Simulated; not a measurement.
# AlHCl at 2 levels of theory: results, times and hardware

AlHCl has 3 atoms, and is taken here as neutral and with spin multiplicity 2. A run at the B3LYP-D4/aug-cc-pVTZ level (123 basis functions) took 5.2 s, on 1 thread of an Arm Neoverse V2. Every run below took under ten seconds.

No bond of normal length joins Al, H and Cl, which come within 1.81 Å. Single point with forces, run with an electronic-structure code. Settings: aug-cc-pVTZ (123 functions); unrestricted. B3LYP-D4 took 5.2 s on 1 thread of an Arm Neoverse V2. Result: energy −703.23444 hartree, dipole 4.75 D.

Another geometry was used too. No bond of normal length joins Al, H and Cl, which come within 2.04 Å. Single point with forces, run with an electronic-structure code. Settings: def2-SVPD (59 functions); unrestricted. PBE0-D4 took 2.2 s on 1 thread of an Arm Neoverse V1. Result: energy −702.63495 hartree, dipole 9.24 D.

The B3LYP-D4/aug-cc-pVTZ run was launched with `dft run input.yaml --threads 1 --pin off --max-ram 2560MiB --backend cpu --events-out ev --progress --plain --runs-dir out`.

Times are wall-clock times, each measured once on a shared host, where other jobs can slow it. The times of the program are those of a development build of December 2026. Unless noted, its times include a search for a lower state from other starts. Results belong to these settings; their convergence is not shown here.
